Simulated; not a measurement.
# The cost of calculations on FeGe63

The system is a supercell of composition FeGe63 with a charge of +1 per cell. A run at the HSE06 level (64 atoms, 1×1×1 shifted k mesh) needed 2.8 min, on one NVIDIA H100 GPU and 11 threads of an AMD EPYC 7R13 (Zen 3). Every run below took under five minutes.

Cell: 64 atoms, edges of 11.351 Å, angles of 90°, 22.85 Å³ per atom. Single points with forces, populations and analysis of states, computed with an electronic-structure code. Settings: a 1×1×1 shifted k mesh; spin-polarised; symmetry off. Each one ran with one NVIDIA H100 GPU and 11 threads of an AMD EPYC 7R13 (Zen 3).
- r²SCAN (plane waves to 500 eV with PAW): 51 s; gap 0.54 eV, largest force 0.809 eV/Å, net moment 3.00 μB
- HSE06 (plane waves to 420 eV with PAW): 2.8 min; largest force 1.163 eV/Å

No ratio is drawn from the two times, since the runs differ in settings. At one k point in this cell, the results of HSE06 may be off. The forces show that the atoms are well away from equilibrium.

The HSE06 run was launched with `dft run in.yaml --threads 11 --pin off --max-ram 161500MiB --runs-dir r --events-out ev --progress --plain --backend cuda --devices 0, --max-vram 75GiB`.

Times are wall-clock times, each measured once on a host shared with other jobs, which makes it rough. Other jobs may have used the GPU too. The times of the program are those of a development build of December 2026. With spin, its times can include a search for a lower state. Gaps lie between the cell's highest filled and lowest empty level on the k mesh. Results belong to these settings; their convergence is not shown here.
